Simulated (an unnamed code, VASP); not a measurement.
# What HSE06 cost for Cs7Ca8F24

The system is a supercell of composition Cs7Ca8F24 with a charge of −1 per cell. A run at the HSE06 level (39 atoms, 1×1×1 shifted k mesh) took 27 s in the unnamed code, on one NVIDIA H100 GPU and 2 threads of an AMD EPYC 7R13 (Zen 3).

Cell: 39 atoms, edges of 8.989 Å, angles of 90°, 18.62 Å³ per atom. Single points with forces, populations and analysis of states, run with the unnamed code. Settings: a 1×1×1 shifted k mesh; no spin polarisation; symmetry off.
- r²SCAN (plane waves to 500 eV with PAW): 51 s on 2 threads of an AMD EPYC 7R13 (Zen 3); gap 8.45 eV, largest force 0.020 eV/Å
- HSE06 (plane waves to 420 eV with PAW): 27 s on one NVIDIA H100 GPU and 2 threads of an AMD EPYC 7R13 (Zen 3); gap 9.69 eV, largest force 0.033 eV/Å

No ratio is drawn from the two times, since the runs differ in hardware and settings.

The cell is the same as above. Single point with forces and stress, run with VASP 6.6.1. Settings: plane waves to 520 eV with PAW (Ca_sv, Cs_sv, F); a 1×1×1 shifted k mesh; no spin polarisation; symmetry off. PBEsol result: largest force 0.011 eV/Å.

The HSE06 run was launched with `dft run in.yaml --threads 2 --pin off --max-ram 20900MiB --runs-dir r --events-out ev --progress --plain --backend cuda --devices 0, --max-vram 18GiB`.

Each time is the wall time of a single run on a host shared with other jobs, which makes it rough. Other jobs may have used the GPU too. The unnamed code was a development build of December 2026, and later builds may differ in speed. Gaps lie between the cell's highest filled and lowest empty level on the k mesh. The 1×1×1 mesh is coarse, and a denser one would cost more. Results belong to these settings; their convergence is not shown here.
